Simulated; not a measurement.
# What PBE and CCSD(T) cost for CH7NOSi

CH7NOSi has 11 atoms, and is taken here as neutral and with spin multiplicity 1. A run at the CCSD(T)/def2-TZVPP level (233 basis functions) finished in 1.7 min, on 4 threads of an Intel Xeon at 2.5 GHz. Every run below took under five minutes.

Neighbour distances include: Si–C 1.77 Å, C–O 1.32 Å, Si–H 1.48 to 1.49 Å, O–H 1.00 Å. No bond of normal length joins NH3 and CH4OSi, which come within 1.72 Å. The geometry need not be a minimum. Single points, computed with an electronic-structure code. Each one ran with 4 threads of an Intel Xeon at 2.5 GHz.

| Method | Basis | Energy (hartree) | Correlation energy (hartree) | HOMO–LUMO gap (eV) | Wall time | Notes |
| --- | --- | --- | --- | --- | --- | --- |
| BLYP-D4 | def2-TZVPP (233 functions) | −461.77429 | – | – | 2.9 s |  |
| PBE-D4 | def2-TZVPP (233 functions) | −461.46770 | – | – | 3.0 s |  |
| B97M-V | def2-TZVPP (233 functions) | −461.70296 | – | – | 9.0 s |  |
| r²SCAN-D4 | def2-TZVPP (233 functions) | −461.69154 | – | – | 5.5 s |  |
| HF | STO-3G (31 functions) | −454.51370 | – | – | 0.36 s |  |
| B3LYP-D4 | def2-TZVPP (233 functions) | −461.85156 | – | – | 3.6 s |  |
| PBE0-D4 | def2-TZVPP (233 functions) | −461.49561 | – | 4.34 | 4.2 s |  |
| ωB97M-V | def2-TZVPP (233 functions) | −461.70650 | – | – | 8.5 s |  |
| PBE-QIDH | def2-TZVPP (233 functions) | −461.37537 | – | – | 8.0 s | 8 frozen orbitals |
| MP2 | def2-QZVPP (451 functions) | −461.03761 | −0.83023 | – | 44 s | 8 frozen orbitals |
| RPA@PBE | def2-TZVPP (233 functions) | −461.42173 | −1.28383 | – | 8.5 s | 8 frozen orbitals |
| CCSD(T) | def2-TZVPP (233 functions) | −461.03845 | −0.84812 | – | 1.7 min | 8 frozen orbitals |

On like hardware and at like settings, PBE-QIDH/def2-TZVPP took about 2.7 times as long as PBE-D4/def2-TZVPP, RPA@PBE/def2-TZVPP about 2.8 times and CCSD(T)/def2-TZVPP about 33 times. No ratio to PBE-D4/def2-TZVPP is drawn for MP2/def2-QZVPP, since the runs differ in settings.

The CCSD(T)/def2-TZVPP run was launched with `dft run in.yaml --threads 4 --pin off --events-out ev --progress --plain --max-ram 9574MiB`.

Times are wall-clock times, each measured once on a shared host, where other jobs can slow it. The program was a development build of December 2026, and later builds may differ in speed. Unless noted, its times include a search for a lower state from other starts. Results belong to these settings; their convergence is not shown here.
